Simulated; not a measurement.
# BNH2Se at 2 levels of theory: results, times and hardware

BNH2Se has 5 atoms, and is taken here as neutral and with spin multiplicity 1. A geometry optimisation at the PBE0/def2-SVP level (70 basis functions) needed 34 s, on 1 thread of an Intel Xeon at 2.7 GHz. Every run below took under a minute.

Neighbour distances at the start: B–Se 1.72 Å, B–N 1.36 Å, N–H 1.01 Å, B–H 1.17 Å. Geometry optimisation, computed with an electronic-structure code. Settings: def2-SVP (70 functions). PBE0 took 34 s on 1 thread of an Intel Xeon at 2.7 GHz. Result: energy −2481.67797 hartree, dipole 4.22 D.

Neighbour distances at the start: B–Se 1.91 Å, B–N 1.24 Å, N–H 0.99 Å, B–H 1.15 Å. Geometry optimisation, run with an electronic-structure code. Settings: def2-SVP (70 functions). PBE-D4 took 12 s on 2 threads of an Arm Neoverse V1. Result: energy −2481.56571 hartree, dipole 0.72 D.

The PBE0 run was launched with `dft run input.yaml --threads 1 --pin off --max-ram 2048MiB --backend cpu --events-out ev --progress --plain --runs-dir out`.

Each time is the wall time of a single run on a shared host, where other jobs can slow it. The program was a development build of December 2026, and later builds may differ in speed. Unless noted, its times include a search for a lower state from other starts. Results belong to these settings; their convergence is not shown here.
